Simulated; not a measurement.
# CH3Zr at 12 levels of theory: results, times and hardware

CH3Zr has 5 atoms, and is taken here with a charge of +1 and with spin multiplicity 3, which need not be its ground state. A run at the CCSDT(Q)/def2-SVP level (60 basis functions) finished in 2.2 min, on 1 thread of an Arm Neoverse V1. Every run below took under five minutes.

Neighbour distances: Zr–C 1.96 Å, Zr–H 2.10 Å, C–H 1.09 to 1.15 Å. Single points, computed with an electronic-structure code. Settings: def2-SVP (60 functions); core potential. Each run used 1 thread of an Arm Neoverse V1.

| Method | Energy (hartree) | Correlation energy (hartree) | Wall time | Notes |
| --- | --- | --- | --- | --- |
| PBE | −86.50758 | – | 12 s | unrestricted |
| revPBE | −86.58874 | – | 12 s | unrestricted |
| r²SCAN | −86.55469 | – | 29 s | unrestricted |
| HF | −85.79833 | – | 4.1 s | unrestricted |
| B3LYP | −86.57302 | – | 9.0 s | unrestricted |
| PBE0 | −86.49611 | – | 8.0 s | unrestricted |
| ωB97M-V | −86.43848 | – | 47 s | unrestricted |
| B2PLYP | −86.34483 | – | 15 s | 5 frozen orbitals; unrestricted |
| RPA@PBE | −86.13895 | −0.36317 | 14 s | 5 frozen orbitals; unrestricted |
| SC-NEVPT2(10,10) | −85.98467 | – | 31 s | frozen core; restricted open-shell |
| CCSD(T) | −86.02140 | −0.22307 | 21 s | 5 frozen orbitals; unrestricted |
| CCSDT(Q) | −86.02253 | −0.22420 | 2.2 min | 5 frozen orbitals; unrestricted |

No ratio to PBE is drawn for the higher levels, because of different settings or searches for a lower state. CCSDT(Q) lies 1.13 millihartree below CCSD(T).

The CCSDT(Q) run was launched with `dft run in.yaml --threads 1 --pin off --events-out ev --progress --plain --max-ram 2393MiB`.

Times are wall-clock times, each measured once on a host shared with other jobs, which makes it rough. The times of the program are those of a development build of December 2026. Unless noted, its times include a search for a lower state from other starts. The results hold for the settings shown, and need not be converged.
